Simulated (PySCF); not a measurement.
# How long does PBE0 take for CH6AsBN2?

CH6AsBN2 has 11 atoms, and is taken here as neutral and with spin multiplicity 1. An NMR calculation at the PBE0/pcSseg-1 level (139 basis functions) finished in 11 s in PySCF, on 1 thread of an Arm Neoverse V2. Every run below took under a minute.

Neighbour distances include: C–N 1.15 Å, B–N 1.37 Å, B–C 1.53 Å, As–H 1.48 to 1.51 Å. No bond of normal length joins CH3BN2 and AsH3, which come within 2.73 Å. NMR calculations with field gradients, computed with PySCF 2.14.0 (with in-house routines). Settings: pcSseg-1 (139 functions); density fitting. Hardware for each run: 1 thread of an Arm Neoverse V2.

| Method | Mean C shielding (ppm) | Mean H shielding (ppm) | HOMO–LUMO gap (eV) | Wall time | Notes |
| --- | --- | --- | --- | --- | --- |
| KT2 | 66.6 | 28.36 | 3.55 | 16 s | also a triplet excitation |
| PBE0 | 56.4 | 28.37 | 5.56 | 11 s |  |

No ratio is drawn from the two times, since the runs differ in settings.

Times are wall-clock times, each measured once on a shared host, where other jobs can slow it. The results hold for the settings shown, and need not be converged.
